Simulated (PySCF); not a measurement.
# C5H8O at 3 levels of theory: results, times and hardware

C5H8O (SMILES OC1=CCCC1) has 14 atoms, and is taken here as neutral and with spin multiplicity 1. A run at the HSE06/def2-TZVP level (234 basis functions) finished in 44 s in PySCF, on 1 thread of an Arm Neoverse N1. Every run below took under a minute.

Neighbour distances: C–O 1.35 Å, C–C 1.34 to 1.54 Å, O–H 0.96 Å, C–H 1.09 to 1.11 Å. Single points, run with PySCF 2.14.0 (with in-house routines). Settings: def2-TZVP (234 functions); density fitting. Each one ran with 1 thread of an Arm Neoverse N1.
- LDA: 34 s; energy −268.30576 hartree, HOMO–LUMO gap 4.88 eV, dipole 1.89 D
- HSE06: 44 s; energy −270.35888 hartree, HOMO–LUMO gap 6.15 eV, dipole 1.89 D
- PBE0-D3(BJ): 20 s; energy −270.34587 hartree, HOMO–LUMO gap 6.93 eV, dipole 1.88 D

On like hardware and at like settings, PBE0-D3(BJ) took about 0.59 times as long as LDA. A ratio under one can come from fewer iterations or a quieter host.

Times are wall-clock times, each measured once on a host shared with other jobs, which makes it rough. Results belong to these settings; their convergence is not shown here.
